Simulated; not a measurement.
# SiP4Te2: results and run times by method

The system is a crystal of composition SiP4Te2. A relaxation of cell and atoms at the r²SCAN+rVV10 level (7 atoms, 8×8×8 k mesh) took 95 s, on 4 threads of an Arm Neoverse V1. Every run below took under five minutes.

Starting cell: 7 atoms, space group R-3m, edges of 14.335 Å, angles of 13.9°, 21.22 Å³ per atom. Relaxation of cell and atoms, run with an electronic-structure code. Settings: plane waves to 500 eV with PAW; an 8×8×8 k mesh; no spin polarisation. r²SCAN+rVV10 took 95 s on 4 threads of an Arm Neoverse V1. Result: relaxed volume 22.14 Å³/atom, no gap.

Starting cell: 7 atoms, space group R-3m, edges of 14.077 Å, angles of 17.2°, 30.33 Å³ per atom. Relaxation of cell and atoms, run with an electronic-structure code. Settings: plane waves to 420 eV with PAW; a 6×6×6 k mesh; no spin polarisation. PBEsol took 63 s on 4 threads of an Arm Neoverse V1. Result: relaxed volume 21.22 Å³/atom, no gap.

The r²SCAN+rVV10 run was launched with `dft run input.yaml --threads 4 --pin off --max-ram 4608MiB --backend cpu --events-out ev --progress --plain --runs-dir out`.

Each time is the wall time of a single run on a host shared with other jobs, which makes it rough. The program was a development build of December 2026, and later builds may differ in speed. Results belong to these settings; their convergence is not shown here.
